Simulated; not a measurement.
CH2ClFGa: results and run times by method

CH2ClFGa (SMILES [F][Ga][CH2]Cl) has 6 atoms, and is taken here as neutral and with spin multiplicity 2. A run at the CCSD(T)/def2-SVP level (88 basis functions) finished in 14 s, on 2 threads of an Intel Xeon Platinum 8259CL (Cascade Lake). Every run below took under a minute.

Neighbour distances: Ga–F 1.78 Å, Ga–C 2.08 Å, C–Cl 1.79 Å, C–H 1.10 Å. Single points, run with an electronic-structure code. Settings: unrestricted. Each run used 2 threads of an Intel Xeon Platinum 8259CL (Cascade Lake).

Method   Basis                       Energy (hartree)  Correlation energy (hartree)  Dipole (D)  Wall time  Notes
PBE0     def2-TZVPD (195 functions)  −2523.74295       –                             3.02        9.6 s      also forces
MP2      def2-TZVPP (180 functions)  −2522.11922       −0.81213                      –           6.0 s      16 frozen orbitals
CCSD(T)  def2-SVP (88 functions)     −2521.41197       −0.68661                      –           14 s       16 frozen orbitals

No ratio to PBE0/def2-TZVPD is drawn for MP2/def2-TZVPP or CCSD(T)/def2-SVP, since the runs differ in settings.

Another geometry was used too. Neighbour distances: Ga–F 1.80 Å, Ga–C 2.37 Å, C–Cl 1.72 Å, C–H 1.08 Å. Single point, computed with an electronic-structure code. Settings: def2-SVP (88 functions); unrestricted; no search from other starts. r²SCAN-D4 took 2.4 s on 2 threads of an Intel Xeon Platinum 8259CL (Cascade Lake). Result: energy −2523.59857 hartree.

The CCSD(T)/def2-SVP run was launched with:
    dft run input.yaml --threads 2 --pin off --max-ram 4350MiB --events-out events.jsonl --progress --plain --runs-dir runs

Each time is the wall time of a single run on a host shared with other jobs, which makes it rough. The times of the program are those of a development build of December 2026. Unless noted, its times include a search for a lower state from other starts. The results hold for the settings shown, and need not be converged.
